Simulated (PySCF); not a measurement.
The cost of calculations on C10H9NO3Se

C10H9NO3Se (SMILES COC(=O)Cn1[se]c2ccccc2c1=O) has 24 atoms, and is taken here as neutral and with spin multiplicity 1. An NMR calculation at the B3LYP/pcSseg-1 level (324 basis functions) finished in 2.8 min in PySCF, on 1 thread of an Intel Xeon Platinum 8259CL (Cascade Lake). Every run below took under five minutes.

Neighbour distances include: N–Se 1.87 Å, C–Se 1.89 Å, C–O 1.21 to 1.43 Å, C–N 1.37 to 1.44 Å. NMR calculations, run with PySCF 2.14.0 (with in-house routines). Settings: pcSseg-1 (324 functions); density fitting. Hardware for each run: 1 thread of an Intel Xeon Platinum 8259CL (Cascade Lake).

Method  Mean C shielding (ppm)  Mean H shielding (ppm)  HOMO–LUMO gap (eV)  Wall time
PBE     57.8                    25.75                   3.08                3.8 min
B3LYP   53.8                    25.95                   4.52                2.8 min
PBE0    59.8                    25.77                   4.89                2.4 min

On like hardware and at like settings, PBE0 took about 0.65 times as long as PBE. A ratio under one can come from fewer iterations or a quieter host.

Each time is the wall time of a single run on a shared host, where other jobs can slow it. Results belong to these settings; their convergence is not shown here.
